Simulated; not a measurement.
# How long does CCSD(T) take for C2H8CdN2?

C2H8CdN2 has 13 atoms, and is taken here as neutral and with spin multiplicity 1. A run at the CCSD(T)/def2-SVP level (127 basis functions) finished in 42 s, on 2 threads of an Arm Neoverse V2.

Neighbour distances include: Cd–N 2.01 Å, Cd–C 2.09 Å, N–N 1.40 Å, C–N 1.43 Å. Single points, computed with an electronic-structure code. Settings: core potential. Hardware for each run: 2 threads of an Arm Neoverse V2.
- MP2 (def2-TZVPP, 292 functions; 4 frozen orbitals): 7.8 s; energy −357.66868 hartree, correlation energy −1.51685 hartree
- CCSD(T) (def2-SVP, 127 functions; 4 frozen orbitals): 42 s; energy −356.98071 hartree, correlation energy −1.08234 hartree

No ratio is drawn from the two times, since the runs differ in settings.

Another geometry was used too. Neighbour distances include: Cd–N 2.18 Å, Cd–C 2.21 Å, N–N 1.46 Å, C–N 1.44 Å. Single point, computed with an electronic-structure code. Settings: def2-SVP (127 functions); no search from other starts; core potential. r²SCAN-D4 took 2.6 s on 2 threads of an Arm Neoverse V2. Result: energy −357.95191 hartree, HOMO–LUMO gap 1.09 eV.

The CCSD(T)/def2-SVP run was launched with `dft run input.yaml --threads 2 --pin off --max-ram 6090MiB --events-out events.jsonl --progress --plain --runs-dir runs`.

Times are wall-clock times, each measured once on a host shared with other jobs, which makes it rough. The times of the program are those of a development build of December 2026. Unless noted, its times include a search for a lower state from other starts. The results hold for the settings shown, and need not be converged.
